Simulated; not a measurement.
# Cs2S3: results and run times by method

The system is a crystal of composition Cs2S3. A run at the r²SCAN level (5 atoms, 4×4×4 k mesh) finished in 19 s, on 1 thread of an Intel Xeon Platinum 8488C (Sapphire Rapids). Every run below took under five minutes.

Cell: 5 atoms, space group Amm2, edges of 6.350, 6.491 and 6.491 Å, angles of 100.3°, 90° and 90°, 52.63 Å³ per atom. Single points with forces and stress, run with an electronic-structure code. Settings: a 4×4×4 k mesh; no spin polarisation. Each one ran with 1 thread of an Intel Xeon Platinum 8488C (Sapphire Rapids).
- PBE (plane waves to 420 eV with PAW; also bands on a path, DOS, Bader charges, populations and fields on a grid): 1.8 min; gap 1.59 eV, pressure 0.0 GPa, largest force 0.005 eV/Å
- r²SCAN (plane waves to 500 eV with PAW): 19 s; gap 1.95 eV, pressure −0.3 GPa, largest force 0.220 eV/Å

No ratio is drawn from the two times, since the runs differ in settings.

The r²SCAN run was launched with `dft run input.yaml --threads 1 --pin off --max-ram 2560MiB --backend cpu --events-out ev --progress --plain --runs-dir out`.

Each time is the wall time of a single run on a host shared with other jobs, which makes it rough. The program was a development build of December 2026, and later builds may differ in speed. Gaps are read on the k mesh, which can miss the band edges. The results hold for the settings shown, and need not be converged.
